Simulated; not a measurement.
# The cost of calculations on GeS2

GeS2 has 3 atoms, and is taken here as neutral and with spin multiplicity 3, which need not be its ground state. A run at the CCSD(T)/def2-TZVPP level (132 basis functions) needed 8.5 s, on 4 threads of an Arm Neoverse V2, building on an earlier run.

Neighbour distances: Ge–S 2.13 Å. Single points, run with an electronic-structure code. Settings: unrestricted; no search from other starts. Each run used 4 threads of an Arm Neoverse V2.

| Method | Basis | Energy (hartree) | Correlation energy (hartree) | Wall time | Notes |
| --- | --- | --- | --- | --- | --- |
| PBE-D4 | def2-TZVP (122 functions) | −2872.76484 | – | 1.2 s | started from an earlier run |
| r²SCAN-D4 | def2-TZVP (122 functions) | −2873.34630 | – | 3.8 s | started from an earlier run |
| HF | STO-3G (36 functions) | −2838.09889 | – | 0.15 s |  |
| B3LYP-D4 | def2-TZVP (122 functions) | −2873.49107 | – | 2.1 s | started from an earlier run |
| r²SCAN0-D4 | def2-TZVP (122 functions) | −2873.31167 | – | 6.0 s | started from an earlier run |
| r²SCANh-D4 | def2-TZVP (122 functions) | −2873.33178 | – | 4.7 s | started from an earlier run |
| B2PLYP | def2-TZVP (122 functions) | −2872.78113 | – | 3.6 s | 19 frozen orbitals; started from an earlier run |
| MP2 | def2-TZVP (122 functions) | −2870.97548 | −0.51160 | 1.4 s | 19 frozen orbitals; started from an earlier run |
| RPA@PBE | def2-TZVP (122 functions) | −2871.27611 | −0.88516 | 1.9 s | 19 frozen orbitals; started from an earlier run |
| CCSD(T) | def2-TZVPP (132 functions) | −2871.05123 | −0.58725 | 8.5 s | 19 frozen orbitals; started from an earlier run |

No ratio to PBE-D4/def2-TZVP is drawn for the higher levels, because of different settings or a start from an earlier run.

The CCSD(T)/def2-TZVPP run was launched with `dft run in.yaml --threads 4 --pin off --events-out ev --progress --plain --max-ram 3916MiB`.

Each time is the wall time of a single run on a shared host, where other jobs can slow it. The program was a development build of December 2026, and later builds may differ in speed. The results hold for the settings shown, and need not be converged.
